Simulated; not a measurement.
# Mg5Zn3O8: results and run times by method

The system is a periodic cell of composition Mg5Zn3O8. A run at the HSE06 level (64 atoms, 1×1×1 k mesh) took 9.8 s, on one NVIDIA GB200 GPU and 8 threads of an Arm Neoverse V2. Every run below took under ten seconds.

Cell: 64 atoms, space group P1, edges of 8.467 Å, angles of 90°, 9.49 Å³ per atom. Single point with forces, populations and analysis of states, computed with an electronic-structure code. Settings: plane waves to 420 eV with PAW; a 1×1×1 k mesh; no spin polarisation. HSE06 took 9.8 s on one NVIDIA GB200 GPU and 8 threads of an Arm Neoverse V2. Result: gap 4.41 eV, largest force 0.108 eV/Å.

Starting cell: 64 atoms, space group P1, edges of 8.467 Å, angles of 90°, 9.49 Å³ per atom. Its atoms' positions may differ from those above. Relaxation of the atoms and part of the cell, computed with an electronic-structure code. Further output: populations. Settings: plane waves to 420 eV with PAW; a 1×1×1 shifted k mesh; no spin polarisation; symmetry off. PBEsol took 5.3 s on one NVIDIA GB200 GPU and 8 threads of an Arm Neoverse V2. Result: relaxed volume 9.49 Å³/atom, gap 3.69 eV.

The HSE06 run was launched with `dft run in.yaml --threads 8 --pin off --max-ram 118750MiB --runs-dir r --events-out ev --progress --plain --backend cuda --devices 0, --max-vram 170GiB`.

Times are wall-clock times, each measured once on a host shared with other jobs, which makes it rough. Other jobs may have used the GPU too. The times of the program are those of a development build of December 2026. Gaps are read on the k mesh, which can miss the band edges. The 1×1×1 mesh is coarse, and a denser one would cost more. The results hold for the settings shown, and need not be converged.
